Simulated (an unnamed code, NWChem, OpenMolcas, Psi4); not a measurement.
# Timings for BSiH3OCl: PBE, CCSD(T) and more

BSiH3OCl has 7 atoms, and is taken here with a charge of +1 and with spin multiplicity 1. A run at the CCSD(T)/cc-pVDZ level (79 basis functions) needed 11 s in the unnamed code, on 1 thread of an Intel Xeon Platinum 8259CL (Cascade Lake).

Neighbour distances: Si–O 1.67 Å, B–Cl 1.75 Å, B–O 1.32 Å, Si–H 1.48 Å. Single points, computed with the unnamed code. Settings: cc-pVDZ (79 functions). Each one ran with 1 thread of an Intel Xeon Platinum 8259CL (Cascade Lake).

| Method | Energy (hartree) | Correlation energy (hartree) | HOMO–LUMO gap (eV) | Wall time | Notes |
| --- | --- | --- | --- | --- | --- |
| PBE | −850.85196 | – | 1.79 | 6.0 s |  |
| SVWN5 | −847.83337 | – | 1.65 | 4.2 s |  |
| r²SCAN | −851.20087 | – | 2.21 | 10 s |  |
| HF | −849.49831 | – | 10.76 | 3.3 s |  |
| B3LYP | −851.35234 | – | 3.50 | 7.2 s |  |
| PBE0 | −850.91995 | – | 3.96 | 7.2 s |  |
| ωB97M-V | −851.23597 | – | 8.31 | 55 s |  |
| B2PLYP | −850.95260 | – | – | 11 s | 12 frozen orbitals |
| MP2 | −849.98491 | −0.48660 | – | 3.6 s | 12 frozen orbitals |
| RPA@PBE | −850.26425 | −0.81171 | – | 11 s | 12 frozen orbitals |
| CCSD(T) | −850.03848 | −0.54017 | – | 11 s | 12 frozen orbitals |

At the same numerical settings on the same kind of machine, ωB97M-V took about 9.1 times as long as PBE, B2PLYP about 1.8 times and MP2 about 0.60 times. A ratio under one can come from fewer iterations or a quieter host. No ratio to PBE is drawn for RPA@PBE or CCSD(T), because of different settings or searches for a lower state. MP2 gives 90 % of the correlation energy of CCSD(T).

The geometry is the same as above. Single points, computed with Psi4 1.11. Settings: cc-pVDZ (79 functions).

| Method | Energy (hartree) | Correlation energy (hartree) | HOMO–LUMO gap (eV) | Hardware | Notes |
| --- | --- | --- | --- | --- | --- |
| PBE | −850.85196 | – | 1.79 | 1 thread, Intel Xeon 6975P-C (Granite Rapids) | also forces |
| r²SCAN | −851.20077 | – | 2.21 | 1 thread, AMD EPYC 7R43 (Zen 3) | also forces |
| HF | −849.49831 | – | 10.76 | 1 thread, Intel Xeon 6975P-C (Granite Rapids) | also forces |
| B3LYP | −851.35234 | – | 3.50 | 1 thread, AMD EPYC 7R43 (Zen 3) |  |
| DSD-PBEP86 | −850.48490 | – | – | 1 thread, Intel Xeon 6975P-C (Granite Rapids) | 12 frozen orbitals; density fitting for correlation |
| MP2 | −849.98491 | −0.48660 | – | 1 thread, Intel Xeon 6975P-C (Granite Rapids) | 12 frozen orbitals |
| MP3 | −850.00956 | −0.51126 | – | 1 thread, Intel Xeon 6975P-C (Granite Rapids) | 12 frozen orbitals |
| CCSD(T) | −850.03848 | −0.54017 | – | 1 thread, Intel Xeon 6975P-C (Granite Rapids) | 12 frozen orbitals |

MP2 gives 90 % of the correlation energy of CCSD(T).

The geometry is the same as above. Single points, run with OpenMolcas 26.06. Settings: cc-pVDZ (79 functions). Hardware for each run: 1 thread of an Intel Xeon Platinum 8259CL (Cascade Lake).

| Method | Energy (hartree) | Correlation energy (hartree) | HOMO–LUMO gap (eV) | Notes |
| --- | --- | --- | --- | --- |
| PBE | −850.85196 | – | 1.79 |  |
| r²SCAN | −851.20087 | – | 2.21 |  |
| HF | −849.49831 | – | 10.76 |  |
| B3LYP | −851.35234 | – | 3.50 |  |
| B2PLYP | −850.95260 | – | – | 12 frozen orbitals |
| MP2 | −849.98491 | −0.48660 | – | 12 frozen orbitals |
| CCSD(T) | −850.03848 | −0.54017 | – | 12 frozen orbitals |

MP2 gives 90 % of the correlation energy of CCSD(T).

The geometry is the same as above. Single points, computed with NWChem 7.3.0. Settings: cc-pVDZ (79 functions). Hardware for each run: 1 thread of an Intel Xeon Platinum 8488C (Sapphire Rapids).

| Method | Energy (hartree) | Correlation energy (hartree) | HOMO–LUMO gap (eV) | Notes |
| --- | --- | --- | --- | --- |
| SVWN5 | −847.83337 | – | 1.65 |  |
| HF | −849.49831 | – | 10.76 |  |
| PBE0 | −850.91995 | – | 3.96 |  |
| MP2 | −849.98491 | −0.48660 | – | 12 frozen orbitals |
| CCSD(T) | −850.03848 | −0.54017 | – | 12 frozen orbitals |

MP2 gives 90 % of the correlation energy of CCSD(T).

The CCSD(T) (unnamed code) run was launched with `dft run in.yaml --threads 1 --pin off --max-ram 3480MiB --events-out events.jsonl --progress --plain --runs-dir runs`.

Times are wall-clock times, each measured once on a host shared with other jobs, which makes it rough. The times of the unnamed code are those of a development build of December 2026. Unless noted, its times include a search for a lower state from other starts. The results hold for the settings shown, and need not be converged.
